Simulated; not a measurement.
# How long does r²SCAN take for AlSnSiH4?

AlSnSiH4 has 7 atoms, and is taken here as neutral and with spin multiplicity 2. A run at the r²SCAN-D4/def2-SVP level (82 basis functions) finished in 3.6 s, on 1 thread of an Intel Xeon Platinum 8488C (Sapphire Rapids).

Neighbour distances: Sn–Si 2.56 Å, Al–Si 2.49 Å, Si–H 1.50 Å, Al–H 1.56 to 1.75 Å. Single points, computed with an electronic-structure code. Settings: unrestricted. Hardware for each run: 1 thread of an Intel Xeon Platinum 8488C (Sapphire Rapids).

| Method | Basis | Energy (hartree) | Wall time | Notes |
| --- | --- | --- | --- | --- |
| r²SCAN-D4 | def2-SVP (82 functions) | −748.41665 | 3.6 s | no search from other starts; core potential |
| HF | STO-3G (49 functions) | −6490.10089 | 9.0 s |  |

No ratio is drawn from the two times, since the runs differ in settings.

The r²SCAN-D4/def2-SVP run was launched with `dft run input.yaml --threads 1 --pin off --max-ram 2610MiB --events-out events.jsonl --progress --plain --runs-dir runs`.

Each time is the wall time of a single run on a host shared with other jobs, which makes it rough. The program was a development build of December 2026, and later builds may differ in speed. Unless noted, its times include a search for a lower state from other starts. The results hold for the settings shown, and need not be converged.
